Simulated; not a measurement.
# The cost of calculations on Hf7AsHO16

The system is a supercell of composition Hf7AsHO16 with a charge of −1 per cell. A run at the HSE06 level (25 atoms, 1×1×1 shifted k mesh) needed 35 s, on one NVIDIA H100 GPU and 2 threads of an AMD EPYC 7R13 (Zen 3), building on an earlier run.

Cell: 25 atoms, edges of 7.192, 7.352 and 7.330 Å, angles of 58.7°, 60.8° and 60.5°, 10.95 Å³ per atom. Single points with forces, computed with an electronic-structure code. Settings: a 1×1×1 shifted k mesh; spin-polarised; total moment held. Hardware for each run: one NVIDIA H100 GPU and 2 threads of an AMD EPYC 7R13 (Zen 3).

| Method | Basis | Gap (eV) | Largest force (eV/Å) | Net moment (μB) | Wall time | Notes |
| --- | --- | --- | --- | --- | --- | --- |
| PBE | PAW (an earlier set), 550 eV | 0.88 | 0.015 | 1.00 | 3.2 s |  |
| r²SCAN | PAW (an earlier set), 500 eV | 1.39 | 0.439 | 1.00 | 8.9 s |  |
| HSE06 | PAW (an earlier set), 420 eV | 2.16 | 0.630 | 1.00 | 35 s | started from an earlier run; also populations, field gradients and analysis of states |

No ratio to PBE is drawn for r²SCAN or HSE06, since the runs differ in settings. At one k point in this cell, the results of HSE06 may be off.

Each time is the wall time of a single run on a host shared with other jobs, which makes it rough. Other jobs may have used the GPU too. The times of the program are those of a development build of December 2026. With spin, its times can include a search for a lower state. Gaps lie between the cell's highest filled and lowest empty level on the k mesh. The 1×1×1 mesh is coarse, and a denser one would cost more. Results belong to these settings; their convergence is not shown here.
